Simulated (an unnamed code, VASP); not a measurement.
# What r²SCAN cost for Rb2NaH3

The system is a crystal of composition Rb2NaH3. A relaxation of cell and atoms at the r²SCAN+rVV10 level (6 atoms, 8×8×8 k mesh) took 1.9 min in the unnamed code, on 2 threads of an AMD EPYC 7R43 (Zen 3).

Starting cell: 6 atoms, space group Immm, edges of 8.086 Å, angles of 147.5°, 43.5° and 151.8°, 22.28 Å³ per atom. Relaxation of cell and atoms, run with the unnamed code. Further output: fields on a grid. Settings: plane waves to 500 eV with PAW; an 8×8×8 k mesh; no spin polarisation. r²SCAN+rVV10 took 1.9 min on 2 threads of an AMD EPYC 7R43 (Zen 3). Result: relaxed volume 22.44 Å³/atom, gap 2.59 eV.

The cell is the same as at the start above. Single point with forces and stress, run with VASP 6.6.1. Settings: plane waves to 500 eV with PAW (H, Na_pv, Rb_sv); a 6×6×6 k mesh; no spin polarisation; PBEsol. Result: gap 2.16 eV, pressure 0.0 GPa.

The r²SCAN+rVV10 run was launched with `dft run input.yaml --threads 2 --pin off --max-ram 2211MiB --backend cpu --events-out ev --progress --plain --runs-dir out`.

Each time is the wall time of a single run on a shared host, where other jobs can slow it. The unnamed code was a development build of December 2026, and later builds may differ in speed. Gaps are read on the k mesh, which can miss the band edges. Results belong to these settings; their convergence is not shown here.
